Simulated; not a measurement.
What PBE and CCSD(T) cost for Ga2H4O5

Ga2H4O5 has 11 atoms, and is taken here as neutral and with spin multiplicity 1. A run at the CCSD(T)/def2-SVP level (154 basis functions) took 56 s, on 4 threads of an Arm Neoverse V2, building on an earlier run. Every run below took under a minute.

Neighbour distances: Ga–O 1.78 to 2.05 Å, O–O 1.43 Å, O–H 0.96 to 0.99 Å. Single points, computed with an electronic-structure code. Settings: no search from other starts. Each run used 4 threads of an Arm Neoverse V2.

Method     Basis                      Energy (hartree)  Correlation energy (hartree)  HOMO–LUMO gap (eV)  Wall time  Notes
PBE-D4     def2-TZVP (275 functions)  −4227.50705       –                             4.16                3.4 s      started from an earlier run
revPBE-D4  def2-TZVP (275 functions)  −4228.08538       –                             4.16                3.2 s      started from an earlier run
r²SCAN-D4  def2-TZVP (275 functions)  −4228.26749       –                             4.64                7.0 s      started from an earlier run
HF         6-31G (107 functions)      −4222.43446       –                             10.44               0.85 s
B3LYP-D4   6-31G (107 functions)      −4227.63174       –                             5.62                2.0 s
PBE0-D4    def2-TZVP (275 functions)  −4227.56479       –                             6.12                8.0 s      started from an earlier run
PBE-QIDH   def2-TZVP (275 functions)  −4226.82678       –                             –                   11 s       23 frozen orbitals; started from an earlier run
MP2        def2-TZVP (275 functions)  −4224.99143       −1.63219                      –                   7.0 s      23 frozen orbitals; started from an earlier run
RPA@PBE    def2-TZVP (275 functions)  −4225.67970       −2.44790                      –                   9.0 s      23 frozen orbitals; started from an earlier run
CCSD(T)    def2-SVP (154 functions)   −4223.78857       −1.39775                      –                   56 s       23 frozen orbitals; started from an earlier run

No ratio to PBE-D4/def2-TZVP is drawn for the higher levels, because of different settings or a start from an earlier run.

The CCSD(T)/def2-SVP run was launched with:
    dft run in.yaml --threads 4 --pin off --events-out ev --progress --plain --max-ram 4787MiB

Times are wall-clock times, each measured once on a shared host, where other jobs can slow it. The times of the program are those of a development build of December 2026. The results hold for the settings shown, and need not be converged.
